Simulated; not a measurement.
# How long does PBE0 take for C8H16Cl2GeN2?

C8H16Cl2GeN2 has 29 atoms, and is taken here with a charge of −1 and with spin multiplicity 2. A run at the PBE0-D4/def2-SVP level (288 basis functions) finished in 29 s, on 4 threads of an Arm Neoverse V2.

Neighbour distances include: Ge–Cl 2.17 Å, Ge–N 1.80 Å, C–N 1.46 Å, C–C 1.54 Å. Single points, run with an electronic-structure code. Settings: def2-SVP (288 functions); unrestricted; no search from other starts. Hardware for each run: 4 threads of an Arm Neoverse V2.

| Method | Energy (hartree) | Wall time | Notes |
| --- | --- | --- | --- |
| PBE-D4 | −3419.37698 | 16 s | started from an earlier run |
| PBE0-D4 | −3419.56692 | 29 s |  |

No cost ratio is given, since the runs differ in settings. The highest filled level lies above zero in at least one run, where the extra charge is then held only by the finite basis.

The PBE0-D4 run was launched with `dft run in.yaml --threads 4 --pin off --events-out ev --progress --plain --max-ram 6963MiB`.

Each time is the wall time of a single run on a host shared with other jobs, which makes it rough. The times of the program are those of a development build of December 2026. Results belong to these settings; their convergence is not shown here.
